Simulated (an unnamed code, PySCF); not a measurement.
How long does CCSD(T) take for CH4FGaSe?

CH4FGaSe (SMILES [CH3][Ga]([F])[SeH]) has 8 atoms, and is taken here as neutral and with spin multiplicity 1. A run at the CCSD(T)/def2-TZVPP level (214 basis functions) needed 11 s in the unnamed code, on one NVIDIA H100 GPU and 2 threads of an AMD EPYC 7R13 (Zen 3).

Neighbour distances include: Ga–Se 2.32 Å, Ga–F 1.76 Å, Ga–C 1.95 Å, Se–H 1.47 Å. Single points, computed with the unnamed code.

Method        Basis                       Energy (hartree)  Correlation energy (hartree)  HOMO–LUMO gap (eV)  Dipole (D)  Wall time  Hardware                                            Notes
LDA           def2-TZVPP (214 functions)  −4459.44906       –                             4.64                –           3.8 s      2 threads, AMD EPYC 7R13 (Zen 3)
revPBE-D4     def2-TZVPP (214 functions)  −4466.54884       –                             4.82                –           4.1 s      2 threads, AMD EPYC 7R13 (Zen 3)
B97M-V        def2-TZVPP (214 functions)  −4466.07657       –                             5.17                –           16 s       2 threads, AMD EPYC 7R13 (Zen 3)
r²SCAN-D4     def2-TZVPP (214 functions)  −4466.83673       –                             5.29                2.03        14 s       2 threads, AMD EPYC 7R13 (Zen 3)                    also forces
CAM-B3LYP-D4  def2-TZVPP (214 functions)  −4467.12250       –                             8.82                –           11 s       2 threads, AMD EPYC 7R13 (Zen 3)
HSE06-D4      def2-TZVPP (214 functions)  −4466.23920       –                             5.90                –           7.0 s      2 threads, AMD EPYC 7R13 (Zen 3)
PBE0-D4       def2-TZVPP (214 functions)  −4466.24350       –                             6.66                –           5.5 s      2 threads, AMD EPYC 7R13 (Zen 3)
PBE-QIDH      def2-TZVPP (214 functions)  −4465.57027       –                             –                   –           18 s       2 threads, AMD EPYC 7R13 (Zen 3)                    20 frozen orbitals
MP2           def2-QZVPP (412 functions)  −4464.49629       −1.51450                      –                   –           13 s       1 × NVIDIA H100 + 2 threads, AMD EPYC 7R13 (Zen 3)  20 frozen orbitals
RPA@PBE       def2-TZVPP (214 functions)  −4464.24564       −1.43053                      –                   –           7.5 s      2 threads, AMD EPYC 7R13 (Zen 3)                    20 frozen orbitals
CCSD(T)       def2-TZVPP (214 functions)  −4463.86425       −0.97664                      –                   –           11 s       1 × NVIDIA H100 + 2 threads, AMD EPYC 7R13 (Zen 3)  20 frozen orbitals

No ratio to LDA/def2-TZVPP is drawn for the higher levels, because of different hardware or settings or possibly different loads on the hosts. A busy host probably lengthened several of these runs.

Neighbour distances include: Ga–Se 2.32 Å, Ga–F 1.76 Å, Ga–C 1.95 Å, Se–H 1.47 Å. Single points with forces, computed with PySCF 2.14.0. Each one ran with 1 thread of an Intel Xeon at 2.7 GHz.

Method  Basis                      Energy (hartree)  HOMO–LUMO gap (eV)  Dipole (D)
PBE     cc-pVTZ (202 functions)    −4466.18416       4.76                1.97
r²SCAN  def2-TZVP (182 functions)  −4466.83341       5.28                2.02
HF      def2-SVP (112 functions)   −4462.16920       12.08               2.12
PBE0    def2-SVP (112 functions)   −4465.52638       6.66                1.94

The CCSD(T)/def2-TZVPP run was launched with:
    dft run in.yaml --threads 2 --pin off --events-out ev --progress --plain --max-ram 32768MiB --backend cuda --devices 0, --max-vram 18GiB

Times are wall-clock times, each measured once on a shared host, where other jobs can slow it. Other jobs may have used the GPU too. The unnamed code was a development build of December 2026, and later builds may differ in speed. Unless noted, its times include a search for a lower state from other starts. Results belong to these settings; their convergence is not shown here.
